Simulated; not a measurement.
# C2H10SSi: results and run times by method

C2H10SSi has 14 atoms, and is taken here as neutral and with spin multiplicity 1. A run at the CCSD(T)/def2-TZVPP level (286 basis functions) finished in 24 s, on 8 threads of an Intel Xeon 6975P-C (Granite Rapids). Every run below took under a minute.

Neighbour distances include: Si–C 1.87 Å, C–C 1.53 Å, S–H 1.34 Å, Si–H 1.49 Å. No bond of normal length joins C2H8Si and H2S, which come within 2.68 Å. The geometry need not be a minimum. Single points, run with an electronic-structure code. Each run used 8 threads of an Intel Xeon 6975P-C (Granite Rapids).

| Method | Basis | Energy (hartree) | Correlation energy (hartree) | HOMO–LUMO gap (eV) | Wall time | Notes |
| --- | --- | --- | --- | --- | --- | --- |
| LDA | def2-TZVPP (286 functions) | −766.60082 | – | – | 0.60 s |  |
| PBE-D4 | def2-TZVPP (286 functions) | −769.51419 | – | – | 0.80 s |  |
| B97M-V | def2-TZVPP (286 functions) | −769.78691 | – | – | 2.5 s |  |
| r²SCAN-D4 | def2-TZVPP (286 functions) | −769.85019 | – | – | 1.2 s |  |
| HF | STO-3G (38 functions) | −759.39114 | – | – | 0.10 s |  |
| B3LYP-D4 | def2-TZVPP (286 functions) | −770.02817 | – | – | 1.1 s |  |
| PBE0-D4 | def2-TZVPP (286 functions) | −769.59821 | – | 8.00 | 1.1 s |  |
| ωB97M-V | def2-TZVPP (286 functions) | −769.84482 | – | – | 2.5 s |  |
| B2PLYP | def2-TZVPP (286 functions) | −769.62469 | – | – | 2.1 s | 12 frozen orbitals |
| MP2 | def2-QZVPP (554 functions) | −768.83199 | −0.73513 | – | 8.5 s | 12 frozen orbitals |
| RPA@PBE | def2-TZVPP (286 functions) | −769.26507 | −1.24175 | – | 1.9 s | 12 frozen orbitals |
| CCSD(T) | def2-TZVPP (286 functions) | −768.85985 | −0.78758 | – | 24 s | 12 frozen orbitals |

With matching settings and hardware, B2PLYP/def2-TZVPP took about 0.86 times as long as B97M-V/def2-TZVPP, RPA@PBE/def2-TZVPP about 0.78 times and CCSD(T)/def2-TZVPP about 9.8 times. A ratio under one can come from fewer iterations or a quieter host. No ratio to B97M-V/def2-TZVPP is drawn for MP2/def2-QZVPP, since the runs differ in settings.

The CCSD(T)/def2-TZVPP run was launched with `dft run in.yaml --threads 8 --pin off --events-out ev --progress --plain --max-ram 19148MiB`.

Each time is the wall time of a single run on a shared host, where other jobs can slow it. The program was a development build of December 2026, and later builds may differ in speed. Unless noted, its times include a search for a lower state from other starts. The results hold for the settings shown, and need not be converged.
